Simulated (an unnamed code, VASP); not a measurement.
# LiSn2P3O10: results and run times by method

The system is a periodic cell of composition LiSn2P3O10. A run at the r²SCAN level (32 atoms, 4×3×2 k mesh) took 2.8 min in the unnamed code, on 1 thread of an Arm Neoverse V2.

Cell: 32 atoms, space group P2_1/m, edges of 5.079, 9.219 and 10.051 Å, angles of 90°, 94.6° and 90°, 14.66 Å³ per atom. Single points with forces, stress, populations and field gradients, computed with the unnamed code. Settings: a 4×3×2 k mesh; no spin polarisation. Each run used 1 thread of an Arm Neoverse V2.

| Method | Basis | Gap (eV) | Pressure (GPa) | Largest force (eV/Å) | Wall time |
| --- | --- | --- | --- | --- | --- |
| PBE | PAW, 420 eV | 2.91 | 0.5 | 0.184 | 88 s |
| r²SCAN | PAW, 500 eV | 3.18 | −4.0 | 0.652 | 2.8 min |

No ratio is drawn from the two times, since the runs differ in settings.

The cell is the same as above. Single point with forces, stress and field gradients, run with VASP 6.6.1. Settings: plane waves to 720 eV with PAW (Li_sv, O, P, Sn_d); a 4×3×2 k mesh; no spin polarisation. r²SCAN result: gap 3.17 eV, pressure −4.7 GPa, largest force 0.795 eV/Å.

The forces show that the atoms are well away from equilibrium.

The r²SCAN (unnamed code) run was launched with `dft run input.yaml --threads 1 --pin off --max-ram 2560MiB --backend cpu --events-out ev --progress --plain --runs-dir out`.

Times are wall-clock times, each measured once on a host shared with other jobs, which makes it rough. The times of the unnamed code are those of a development build of December 2026. Gaps are read on the k mesh, which can miss the band edges. The results hold for the settings shown, and need not be converged.
